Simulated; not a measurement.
# What PBE and CCSD(T) cost for CH3NSi

CH3NSi has 6 atoms, and is taken here as neutral and with spin multiplicity 1. A run at the CCSD(T)/def2-TZVPP level (146 basis functions) took 10 s, on 2 threads of an Arm Neoverse V1. Every run below took under a minute.

Neighbour distances: Si–N 1.87 Å, C–N 1.15 Å, Si–H 1.52 Å, C–H 1.07 Å. Single points, computed with an electronic-structure code. Settings: def2-TZVPP (146 functions). Hardware for each run: 2 threads of an Arm Neoverse V1.

| Method | Energy (hartree) | Correlation energy (hartree) | HOMO–LUMO gap (eV) | Wall time | Notes |
| --- | --- | --- | --- | --- | --- |
| PBE-D4 | −383.85302 | – | – | 1.1 s |  |
| r²SCAN-D4 | −384.02901 | – | – | 2.2 s |  |
| B3LYP-D4 | −384.14509 | – | – | 1.4 s |  |
| PBE0-D4 | −383.87507 | – | 4.26 | 1.3 s |  |
| ωB97M-V | −384.05237 | – | – | 4.3 s |  |
| CCSD(T) | −383.47199 | −0.51927 | – | 10 s | 7 frozen orbitals |

On like hardware and at like settings, r²SCAN-D4 took about 2.1 times as long as PBE-D4, ωB97M-V about 4.1 times and CCSD(T) about 9.5 times.

The CCSD(T) run was launched with `dft run in.yaml --threads 2 --pin off --events-out ev --progress --plain --max-ram 4352MiB`.

Each time is the wall time of a single run on a host shared with other jobs, which makes it rough. The times of the program are those of a development build of December 2026. Unless noted, its times include a search for a lower state from other starts. Results belong to these settings; their convergence is not shown here.
